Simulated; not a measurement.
# CHGaP at 13 levels of theory: results, times and hardware

CHGaP has 4 atoms, and is taken here as neutral and with spin multiplicity 2. A run at the CCSDT(Q)/cc-pVTZ level (121 basis functions) finished in 82 s, on one NVIDIA H100 GPU and 2 threads of an AMD EPYC 7R13 (Zen 3). Every run below took under five minutes.

Neighbour distances: Ga–P 2.36 Å, Ga–C 1.99 Å, C–P 1.78 Å, C–H 1.09 Å. Single points, computed with an electronic-structure code.

| Method | Basis | Energy (hartree) | Correlation energy (hartree) | Wall time | Hardware | Notes |
| --- | --- | --- | --- | --- | --- | --- |
| BLYP | cc-pVTZ (121 functions) | −2304.93740 | – | 3.1 s | 1 × NVIDIA H100 + 2 threads, AMD EPYC 7R13 (Zen 3) | unrestricted |
| PBE | cc-pVTZ (121 functions) | −2304.37765 | – | 2.3 s | 1 × NVIDIA H100 + 2 threads, AMD EPYC 7R13 (Zen 3) | unrestricted |
| r²SCAN | cc-pVTZ (121 functions) | −2304.81078 | – | 4.3 s | 1 × NVIDIA H100 + 2 threads, AMD EPYC 7R13 (Zen 3) | unrestricted |
| HF | cc-pVTZ (121 functions) | −2302.40411 | – | 25 s | 1 thread, AMD EPYC 7R13 (Zen 3) | unrestricted |
| B3LYP | cc-pVTZ (121 functions) | −2304.94010 | – | 3.2 s | 1 × NVIDIA H100 + 2 threads, AMD EPYC 7R13 (Zen 3) | unrestricted |
| PBE0 | cc-pVTZ (121 functions) | −2304.43883 | – | 3.3 s | 1 × NVIDIA H100 + 2 threads, AMD EPYC 7R13 (Zen 3) | unrestricted |
| ωB97M-V | cc-pVTZ (121 functions) | −2304.73181 | – | 5.5 s | 1 × NVIDIA H100 + 2 threads, AMD EPYC 7R13 (Zen 3) | unrestricted |
| B2PLYP | cc-pVTZ (121 functions) | −2304.29811 | – | 12 s | 1 × NVIDIA H100 + 2 threads, AMD EPYC 7R13 (Zen 3) | 20 frozen orbitals; unrestricted |
| MP2 | 6-31G* (71 functions) | −2302.28242 | −0.24374 | 21 s | 1 thread, Intel Xeon Platinum 8259CL (Cascade Lake) | 20 frozen orbitals; unrestricted; also forces |
| RPA@PBE | cc-pVTZ (121 functions) | −2302.95760 | −0.61330 | 6.5 s | 1 × NVIDIA H100 + 2 threads, AMD EPYC 7R13 (Zen 3) | 20 frozen orbitals; unrestricted |
| MRCISD+Q(9,9) | cc-pVDZ (64 functions) | −2302.63354 | – | 37 s | 1 thread, Intel Xeon Platinum 8259CL (Cascade Lake) | frozen core; restricted open-shell |
| CCSD(T) | cc-pVTZ (121 functions) | −2302.78911 | −0.38497 | 17 s | 1 × NVIDIA H100 + 2 threads, AMD EPYC 7R13 (Zen 3) | 20 frozen orbitals; unrestricted |
| CCSDT(Q) | cc-pVTZ (121 functions) | −2302.79579 | −0.40951 | 82 s | 1 × NVIDIA H100 + 2 threads, AMD EPYC 7R13 (Zen 3) | 20 frozen orbitals; restricted open-shell |

No ratio to PBE/cc-pVTZ is drawn for the higher levels, because of different hardware or settings or searches for a lower state. ⟨S²⟩ of the unrestricted determinant reaches 1.38, against 0.75 for a pure spin state. The T1 diagnostic reaches 0.092, so coupled cluster is less dependable here than usual.

The CCSDT(Q)/cc-pVTZ run was launched with `dft run in.yaml --threads 2 --pin off --events-out ev --progress --plain --max-ram 24576MiB --backend cuda --devices 0, --max-vram 18GiB`.

Times are wall-clock times, each measured once on a host shared with other jobs, which makes it rough. Other jobs may have used the GPU too. The times of the program are those of a development build of December 2026. Unless noted, its times include a search for a lower state from other starts. The results hold for the settings shown, and need not be converged.
